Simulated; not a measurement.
# Timings for SnH3SeS: HF and r²SCAN

SnH3SeS has 6 atoms, and is taken here with a charge of +1 and with spin multiplicity 1. A run at the r²SCAN-D4/def2-SVP level (91 basis functions) needed 2.0 s, on 2 threads of an Arm Neoverse V1. Every run below took under ten seconds.

Neighbour distances: Sn–Se 2.53 Å, Sn–S 2.68 Å, Se–S 2.30 Å, S–H 1.34 Å. No bond of normal length joins SnHSeS, H and H, which come within 0.84 Å. Single points, computed with an electronic-structure code. Hardware for each run: 2 threads of an Arm Neoverse V1.

| Method | Basis | Energy (hartree) | Wall time | Notes |
| --- | --- | --- | --- | --- |
| r²SCAN-D4 | def2-SVP (91 functions) | −3015.22825 | 2.0 s | no search from other starts; core potential |
| HF | STO-3G (57 functions) | −8731.59284 | 0.56 s |  |

No cost ratio is given, since the runs differ in settings.

The r²SCAN-D4/def2-SVP run was launched with `dft run input.yaml --threads 2 --pin off --max-ram 4350MiB --events-out events.jsonl --progress --plain --runs-dir runs`.

Times are wall-clock times, each measured once on a shared host, where other jobs can slow it. The program was a development build of December 2026, and later builds may differ in speed. Unless noted, its times include a search for a lower state from other starts. Results belong to these settings; their convergence is not shown here.
